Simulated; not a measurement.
What HF and r²SCAN cost for Si3H5Br

Si3H5Br has 9 atoms, and is taken here as neutral and with spin multiplicity 1. A run at the r²SCAN-D4/def2-SVP level (111 basis functions) needed 2.1 s, on 2 threads of an Arm Neoverse V2.

Neighbour distances: Si–Br 2.29 Å, Si–Si 2.28 Å, Si–H 1.47 to 1.50 Å. No bond of normal length joins Si2H3Br and SiH2, which come within 2.94 Å. Single points, computed with an electronic-structure code. Each one ran with 2 threads of an Arm Neoverse V2.

Method     Basis                     Energy (hartree)  Wall time  Notes
r²SCAN-D4  def2-SVP (111 functions)  −3444.82834       2.1 s      no search from other starts
HF         STO-3G (50 functions)     −3404.24344       0.28 s

No cost ratio is given, since the runs differ in settings.

The r²SCAN-D4/def2-SVP run was launched with:
    dft run input.yaml --threads 2 --pin off --max-ram 4350MiB --events-out events.jsonl --progress --plain --runs-dir runs

Times are wall-clock times, each measured once on a host shared with other jobs, which makes it rough. The times of the program are those of a development build of December 2026. Unless noted, its times include a search for a lower state from other starts. Results belong to these settings; their convergence is not shown here.
